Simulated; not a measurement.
# What HF and r²SCAN cost for CH5AlBCaCl

CH5AlBCaCl has 10 atoms, and is taken here as neutral and with spin multiplicity 1. A run at the r²SCAN-D4/def2-SVP level (113 basis functions) took 3.3 s, on 2 threads of an Arm Neoverse V1. Every run below took under ten seconds.

Neighbour distances include: Ca–Cl 2.55 Å, Ca–Al 2.85 Å, Al–Cl 2.10 Å, Ca–C 2.56 Å. Single points, computed with an electronic-structure code. Each one ran with 2 threads of an Arm Neoverse V1.

| Method | Basis | Energy (hartree) | Wall time | Notes |
| --- | --- | --- | --- | --- |
| r²SCAN-D4 | def2-SVP (113 functions) | −1445.69980 | 3.3 s | no search from other starts |
| HF | STO-3G (46 functions) | −1428.20661 | 0.26 s |  |

No cost ratio is given, since the runs differ in settings.

The r²SCAN-D4/def2-SVP run was launched with `dft run input.yaml --threads 2 --pin off --max-ram 4350MiB --events-out events.jsonl --progress --plain --runs-dir runs`.

Times are wall-clock times, each measured once on a host shared with other jobs, which makes it rough. The program was a development build of December 2026, and later builds may differ in speed. Unless noted, its times include a search for a lower state from other starts. The results hold for the settings shown, and need not be converged.
